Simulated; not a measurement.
# What r²SCAN and CCSD(T) cost for C6H7NOS

C6H7NOS (SMILES CC(=S)Nc1ccco1) has 16 atoms, and is taken here as neutral and with spin multiplicity 1. A run at the CCSD(T)/def2-SVP level (165 basis functions) finished in 81 s, on 4 threads of an Arm Neoverse V1. Every run below took under five minutes.

Neighbour distances include: C–S 1.66 Å, C–O 1.36 to 1.37 Å, C–N 1.37 to 1.39 Å, C–C 1.37 to 1.50 Å. Single points, run with an electronic-structure code. Hardware for each run: 4 threads of an Arm Neoverse V1.

| Method | Basis | Energy (hartree) | Correlation energy (hartree) | Wall time | Notes |
| --- | --- | --- | --- | --- | --- |
| MP2 | def2-TZVPP (388 functions) | −759.80318 | −1.57036 | 22 s | 13 frozen orbitals |
| CCSD(T) | def2-SVP (165 functions) | −759.06803 | −1.37855 | 81 s | 13 frozen orbitals |

No cost ratio is given, since the runs differ in settings.

Another geometry was used too. Neighbour distances include: C–S 1.64 Å, C–O 1.35 Å, C–N 1.35 to 1.38 Å, C–C 1.36 to 1.49 Å. Single point, run with an electronic-structure code. Settings: def2-SVP (165 functions); no search from other starts. r²SCAN-D4 took 3.0 s on 4 threads of an Arm Neoverse V1. Result: energy −760.38216 hartree.

The CCSD(T)/def2-SVP run was launched with `dft run input.yaml --threads 4 --pin off --max-ram 7830MiB --events-out events.jsonl --progress --plain --runs-dir runs`.

Each time is the wall time of a single run on a host shared with other jobs, which makes it rough. The program was a development build of December 2026, and later builds may differ in speed. Unless noted, its times include a search for a lower state from other starts. Results belong to these settings; their convergence is not shown here.
